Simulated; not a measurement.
# Timings for AlGeSiH7: HF and r²SCAN

AlGeSiH7 has 10 atoms, and is taken here as neutral and with spin multiplicity 1. A run at the r²SCAN-D4/def2-SVP level (103 basis functions) finished in 2.0 s, on 2 threads of an Intel Xeon Platinum 8259CL (Cascade Lake). Every run below took under ten seconds.

Neighbour distances include: Ge–Si 2.53 Å, Al–Ge 2.60 Å, Al–Si 2.64 Å, Ge–H 1.62 Å. Single points, computed with an electronic-structure code. Hardware for each run: 2 threads of an Intel Xeon Platinum 8259CL (Cascade Lake).
- r²SCAN-D4 (def2-SVP, 103 functions; no search from other starts): 2.0 s; energy −2612.57368 hartree, HOMO–LUMO gap 3.37 eV
- HF (STO-3G, 43 functions): 0.34 s; energy −2580.31876 hartree

No ratio is drawn from the two times, since the runs differ in settings.

The r²SCAN-D4/def2-SVP run was launched with `dft run input.yaml --threads 2 --pin off --max-ram 4350MiB --events-out events.jsonl --progress --plain --runs-dir runs`.

Each time is the wall time of a single run on a host shared with other jobs, which makes it rough. The times of the program are those of a development build of December 2026. Unless noted, its times include a search for a lower state from other starts. The results hold for the settings shown, and need not be converged.
